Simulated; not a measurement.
C5H5BrCl2: results and run times by method

C5H5BrCl2 (SMILES C=C(C)C(Br)=C(Cl)Cl) has 13 atoms, and is taken here as neutral and with spin multiplicity 1. A run at the CCSD(T)/def2-SVP level (163 basis functions) finished in 65 s, on 4 threads of an Arm Neoverse V1. Every run below took under five minutes.

Neighbour distances: C–Br 1.90 Å, C–Cl 1.72 to 1.73 Å, C–C 1.34 to 1.50 Å, C–H 1.09 to 1.10 Å. Single points, computed with an electronic-structure code. Each one ran with 4 threads of an Arm Neoverse V1.

Method   Basis                       Energy (hartree)  Correlation energy (hartree)  Wall time  Notes
MP2      def2-TZVPP (357 functions)  −3685.17038       −1.47475                      18 s       24 frozen orbitals
CCSD(T)  def2-SVP (163 functions)    −3684.12800       −1.27897                      65 s       24 frozen orbitals

No cost ratio is given, since the runs differ in settings.

Another geometry was used too. Neighbour distances: C–Br 1.90 Å, C–Cl 1.72 Å, C–C 1.33 to 1.50 Å, C–H 1.08 to 1.09 Å. Single point, computed with an electronic-structure code. Settings: def2-SVP (163 functions); no search from other starts. r²SCAN-D4 took 2.7 s on 4 threads of an Arm Neoverse V1. Result: energy −3687.12553 hartree.

The CCSD(T)/def2-SVP run was launched with:
    dft run input.yaml --threads 4 --pin off --max-ram 7830MiB --events-out events.jsonl --progress --plain --runs-dir runs

Times are wall-clock times, each measured once on a host shared with other jobs, which makes it rough. The program was a development build of December 2026, and later builds may differ in speed. Unless noted, its times include a search for a lower state from other starts. The results hold for the settings shown, and need not be converged.
